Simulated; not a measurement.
# What PBE and PBE0 cost for C2H6Cl4N2Sn2

C2H6Cl4N2Sn2 has 16 atoms, and is taken here as neutral and with spin multiplicity 3, which need not be its ground state. A run at the PBE0-D4/def2-TZVP level (408 basis functions) finished in 11 s, on one NVIDIA H100 GPU and 2 threads of an AMD EPYC 7R13 (Zen 3). Every run below took under a minute.

Neighbour distances include: Sn–Sn 3.02 Å, Sn–Cl 2.34 to 2.35 Å, Sn–N 2.04 Å, C–N 1.45 Å. Single points, computed with an electronic-structure code. Settings: def2-TZVP (408 functions); unrestricted; no search from other starts; density fitting; core potential. Hardware for each run: one NVIDIA H100 GPU and 2 threads of an AMD EPYC 7R13 (Zen 3).

| Method | Energy (hartree) | Wall time | Notes |
| --- | --- | --- | --- |
| PBE-D4 | −2458.00355 | 9.0 s | started from an earlier run |
| r²SCAN-D4 | −2458.91004 | 11 s | started from an earlier run |
| PBE0-D4 | −2458.15814 | 11 s |  |

No ratio to PBE-D4 is drawn for r²SCAN-D4 or PBE0-D4, because of different settings or a start from an earlier run.

The PBE0-D4 run was launched with `dft run in.yaml --threads 2 --pin off --events-out ev --progress --plain --max-ram 32768MiB --backend cuda --devices 0, --max-vram 18GiB`.

Each time is the wall time of a single run on a host shared with other jobs, which makes it rough. Other jobs may have used the GPU too. The program was a development build of December 2026, and later builds may differ in speed. The results hold for the settings shown, and need not be converged.
